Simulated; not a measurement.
# The cost of calculations on C8H5F

C8H5F (SMILES C#Cc1ccccc1F) has 14 atoms, and is taken here as neutral and with spin multiplicity 1. A run at the CCSD(T)/def2-SVP level (151 basis functions) took 3.4 min, on 2 threads of an AMD EPYC (Zen 3).

Neighbour distances: C–F 1.33 Å, C–C 1.22 to 1.42 Å, C–H 1.07 to 1.09 Å. Single points, computed with an electronic-structure code. Each run used 2 threads of an AMD EPYC (Zen 3).
- MP2 (def2-TZVPP, 349 functions; 9 frozen orbitals): 61 s; energy −406.85559 hartree, correlation energy −1.47890 hartree
- CCSD(T) (def2-SVP, 151 functions; 9 frozen orbitals): 3.4 min; energy −406.21272 hartree, correlation energy −1.29504 hartree

No ratio is drawn from the two times, since the runs differ in settings.

Another geometry was used too. Neighbour distances: C–F 1.35 Å, C–C 1.20 to 1.41 Å, C–H 1.05 to 1.08 Å. Single point, run with an electronic-structure code. Settings: def2-SVP (151 functions); no search from other starts. r²SCAN-D4 took 7.8 s on 2 threads of an AMD EPYC (Zen 3). Result: energy −407.10487 hartree, HOMO–LUMO gap 4.31 eV.

The CCSD(T)/def2-SVP run was launched with `dft run input.yaml --threads 2 --pin off --max-ram 5220MiB --events-out events.jsonl --progress --plain --runs-dir runs`.

Each time is the wall time of a single run on a shared host, where other jobs can slow it. The program was a development build of December 2026, and later builds may differ in speed. Unless noted, its times include a search for a lower state from other starts. Results belong to these settings; their convergence is not shown here.
